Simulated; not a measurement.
# How long does HSE06 take for La16SO23?

The system is a supercell of composition La16SO23 with a charge of +1 per cell. A run at the HSE06 level (40 atoms, 1×1×1 shifted k mesh) finished in 6.7 min, on 8 threads of an Intel Xeon Platinum 8259CL (Cascade Lake), building on an earlier run. Every run below took under ten minutes.

Cell: 40 atoms, edges of 7.881, 7.881 and 12.376 Å, angles of 90°, 90° and 120°, 16.64 Å³ per atom. Single points with forces, computed with an electronic-structure code. Settings: a 1×1×1 shifted k mesh; spin-polarised; total moment held. Each run used 8 threads of an Intel Xeon Platinum 8259CL (Cascade Lake).

| Method | Basis | Gap (eV) | Largest force (eV/Å) | Net moment (μB) | Wall time | Notes |
| --- | --- | --- | --- | --- | --- | --- |
| PBE | PAW (an earlier set), 550 eV | 0.03 | 0.022 | 1.00 | 33 s |  |
| r²SCAN | PAW (an earlier set), 500 eV | 0.05 | 0.080 | 1.00 | 38 s |  |
| HSE06 | PAW (an earlier set), 420 eV | 0.39 | 0.479 | 1.00 | 6.7 min | started from an earlier run; also populations, field gradients and analysis of states |

No ratio to PBE is drawn for r²SCAN or HSE06, since the runs differ in settings. At one k point in this cell, the results of HSE06 may be off.

The HSE06 run was launched with `dft run input.yaml --threads 8 --pin off --max-ram 18841MiB --backend cpu --events-out ev --progress --plain --runs-dir out`.

Each time is the wall time of a single run on a shared host, where other jobs can slow it. The times of the program are those of a development build of December 2026. With spin, its times can include a search for a lower state. Gaps lie between the cell's highest filled and lowest empty level on the k mesh. The 1×1×1 mesh is coarse, and a denser one would cost more. Results belong to these settings; their convergence is not shown here.
